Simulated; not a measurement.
# In16SiP15H at 3 levels of theory: results, times and hardware

The system is a supercell of composition In16SiP15H. A run at the HSE06 level (33 atoms, 1×1×1 shifted k mesh) took 28 s, on 8 threads of an Intel Xeon 6975P-C (Granite Rapids), building on an earlier run.

Cell: 33 atoms, edges of 10.233 Å, angles of 109.5°, 25.00 Å³ per atom. Single points with forces, computed with an electronic-structure code. Settings: a 1×1×1 shifted k mesh; no spin polarisation. Hardware for each run: 8 threads of an Intel Xeon 6975P-C (Granite Rapids).

| Method | Basis | Gap (eV) | Largest force (eV/Å) | Wall time | Notes |
| --- | --- | --- | --- | --- | --- |
| PBE | PAW (an earlier set), 550 eV | 1.77 | 0.023 | 3.8 s |  |
| r²SCAN | PAW (an earlier set), 500 eV | 2.12 | 0.162 | 5.1 s |  |
| HSE06 | PAW (an earlier set), 420 eV | – | 0.124 | 28 s | started from an earlier run; also populations and analysis of states |

No ratio to PBE is drawn for r²SCAN or HSE06, since the runs differ in settings. At one k point in this cell, the results of HSE06 may be off.

The HSE06 run was launched with `dft run input.yaml --threads 8 --pin off --max-ram 19783MiB --backend cpu --events-out ev --progress --plain --runs-dir out`.

Each time is the wall time of a single run on a shared host, where other jobs can slow it. The times of the program are those of a development build of December 2026. Gaps lie between the cell's highest filled and lowest empty level on the k mesh. The 1×1×1 mesh is coarse, and a denser one would cost more. Results belong to these settings; their convergence is not shown here.
